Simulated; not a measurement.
# What PBE and PBE0 cost for B2PbO

B2PbO has 4 atoms, and is taken here as neutral and with spin multiplicity 1. A run at the PBE0-D4/def2-SVPD level (95 basis functions) took 0.90 s, on 4 threads of an Intel Xeon Platinum 8559C (Emerald Rapids). Every run below took under ten seconds.

Neighbour distances: B–Pb 2.22 Å, B–O 1.21 Å, B–B 1.63 Å. Single points, run with an electronic-structure code. Settings: core potential. Hardware for each run: 4 threads of an Intel Xeon Platinum 8559C (Emerald Rapids).

| Method | Basis | Energy (hartree) | Wall time | Notes |
| --- | --- | --- | --- | --- |
| LDA | def2-TZVPPD | −316.44761 | 1.1 s |  |
| PBE-D4 | def2-TZVPPD | −317.67582 | 1.7 s |  |
| r²SCAN-D4 | def2-TZVPPD | −317.81055 | 2.5 s |  |
| B3LYP-D4 | def2-TZVPPD | −317.87841 | 2.1 s |  |
| PBE0-D4 | def2-SVPD (95 functions) | −317.50080 | 0.90 s |  |
| ωB97M-V | def2-TZVPPD | −317.68053 | 4.0 s |  |
| B2PLYP | def2-TZVPPD | −317.47792 | 4.0 s | 7 frozen orbitals |

On like hardware and at like settings, r²SCAN-D4/def2-TZVPPD took about 1.4 times as long as PBE-D4/def2-TZVPPD, ωB97M-V/def2-TZVPPD about 2.3 times and B2PLYP/def2-TZVPPD about 2.3 times. No ratio to PBE-D4/def2-TZVPPD is drawn for PBE0-D4/def2-SVPD, since the runs differ in settings.

The PBE0-D4/def2-SVPD run was launched with `dft run input.yaml --threads 4 --pin off --max-ram 10240MiB --backend cpu --events-out ev --progress --plain --runs-dir out`.

Times are wall-clock times, each measured once on a shared host, where other jobs can slow it. The program was a development build of December 2026, and later builds may differ in speed. Unless noted, its times include a search for a lower state from other starts. Results belong to these settings; their convergence is not shown here.
